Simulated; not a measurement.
# GaNHOF at 2 levels of theory: results, times and hardware

GaNHOF has 5 atoms, and is taken here as neutral and with spin multiplicity 1. A run at the CCSD(T)/def2-TZVPP level (155 basis functions) needed 3.1 min, on 1 thread of an AMD EPYC (Zen 3).

Neighbour distances: Ga–F 1.78 Å, N–O 1.19 Å, N–H 1.06 Å. No bond of normal length joins GaF and NHO, which come within 2.44 Å. Single points, run with an electronic-structure code. Each run used 1 thread of an AMD EPYC (Zen 3).

| Method | Basis | Energy (hartree) | Correlation energy (hartree) | HOMO–LUMO gap (eV) | Dipole (D) | Wall time | Notes |
| --- | --- | --- | --- | --- | --- | --- | --- |
| PBE0 | def2-TZVPD (180 functions) | −2154.84034 | – | 3.36 | 3.01 | 17 s | also forces |
| CCSD(T) | def2-TZVPP (155 functions) | −2153.55949 | −0.93392 | – | – | 3.1 min | 12 frozen orbitals |

No cost ratio is given, since the runs differ in settings.

The CCSD(T)/def2-TZVPP run was launched with `dft run input.yaml --threads 1 --pin off --max-ram 2610MiB --events-out events.jsonl --progress --plain --runs-dir runs`.

Times are wall-clock times, each measured once on a shared host, where other jobs can slow it. The program was a development build of December 2026, and later builds may differ in speed. Unless noted, its times include a search for a lower state from other starts. Results belong to these settings; their convergence is not shown here.
